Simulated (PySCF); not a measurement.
# The cost of calculations on CHgO

CHgO has 3 atoms, and is taken here with a charge of +2 and with spin multiplicity 1. A run at the CAM-B3LYP level (60 basis functions) needed 1.3 s in PySCF, on 2 threads of an Arm Neoverse V1, building on an earlier run. Every run below took under ten seconds.

Neighbour distances: Hg–C 2.14 Å, C–O 1.11 Å. Single points with forces, run with PySCF 2.14.0. Settings: Hg def2-SVP with ECP60, C def2-SVP, O def2-SVP (60 functions); density fitting; started from an earlier run. Hardware for each run: 2 threads of an Arm Neoverse V1.

| Method | Energy (hartree) | HOMO–LUMO gap (eV) | Wall time |
| --- | --- | --- | --- |
| PBE | −265.71070 | 4.75 | 1.2 s |
| CAM-B3LYP | −265.71035 | 9.91 | 1.3 s |

No ratio is drawn from the two times, because of a start from an earlier run.

The CAM-B3LYP run was launched with `OMP_NUM_THREADS=2 python run.py`.

Each time is the wall time of a single run on a shared host, where other jobs can slow it. The results hold for the settings shown, and need not be converged.
